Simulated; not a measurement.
# How long does CCSD(T) take for BNO2?

BNO2 (SMILES O=BN=O) has 4 atoms, and is taken here as neutral and with spin multiplicity 1. A run at the CCSD(T)/def2-TZVPP level (124 basis functions) needed 20 s, on 1 thread of an Arm Neoverse V1. Every run below took under a minute.

Neighbour distances: N–O 1.20 Å, B–O 1.20 Å, B–N 1.49 Å. Single points, computed with an electronic-structure code. Each one ran with 1 thread of an Arm Neoverse V1.

| Method | Basis | Energy (hartree) | Correlation energy (hartree) | HOMO–LUMO gap (eV) | Dipole (D) | Wall time | Notes |
| --- | --- | --- | --- | --- | --- | --- | --- |
| PBE0 | def2-TZVPD (154 functions) | −229.82515 | – | 3.30 | 1.22 | 3.9 s | also forces |
| CCSD(T) | def2-TZVPP (124 functions) | −229.66196 | −0.77298 | – | – | 20 s | 4 frozen orbitals |

No cost ratio is given, since the runs differ in settings.

Another geometry was used too. Neighbour distances: N–O 1.21 Å, B–O 1.20 Å, B–N 1.37 Å. Single point, computed with an electronic-structure code. Settings: def2-SVP (56 functions); no search from other starts. r²SCAN-D4 took 1.4 s on 1 thread of an Arm Neoverse V1. Result: energy −229.67787 hartree, HOMO–LUMO gap 0.04 eV.

The CCSD(T)/def2-TZVPP run was launched with `dft run input.yaml --threads 1 --pin off --max-ram 2610MiB --events-out events.jsonl --progress --plain --runs-dir runs`.

Each time is the wall time of a single run on a host shared with other jobs, which makes it rough. The times of the program are those of a development build of December 2026. Unless noted, its times include a search for a lower state from other starts. Results belong to these settings; their convergence is not shown here.
